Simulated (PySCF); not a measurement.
# C7H12O: results and run times by method

C7H12O (SMILES CC=CC=COCC) has 20 atoms, and is taken here as neutral and with spin multiplicity 1. An NMR calculation at the HSE06/pcSseg-1 level (196 basis functions) took 49 s in PySCF, on 1 thread of an Arm Neoverse V2. Every run below took under five minutes.

Neighbour distances: C–O 1.35 to 1.41 Å, C–C 1.33 to 1.52 Å, C–H 1.08 to 1.10 Å. NMR calculations, run with PySCF 2.14.0 (with in-house routines). Settings: density fitting.
- OLYP (6-31++G**, 216 functions; also field gradients and a triplet excitation): 49 s on 1 thread of an Arm Neoverse V2; mean C shielding 111.6 ppm, mean H shielding 28.39 ppm, HOMO–LUMO gap 3.76 eV
- HSE06 (pcSseg-1, 196 functions): 49 s on 1 thread of an Arm Neoverse V2; mean C shielding 95.1 ppm, mean H shielding 28.28 ppm, HOMO–LUMO gap 5.00 eV
- PBE0 (pcSseg-1, 196 functions; also fields on a grid): 76 s on 1 thread of an Intel Xeon at 2.5 GHz; mean C shielding 96.0 ppm, mean H shielding 28.28 ppm, HOMO–LUMO gap 5.76 eV

No ratio to OLYP/6-31++G** is drawn for HSE06/pcSseg-1 or PBE0/pcSseg-1, since the runs differ in hardware or settings.

Times are wall-clock times, each measured once on a host shared with other jobs, which makes it rough. The results hold for the settings shown, and need not be converged.
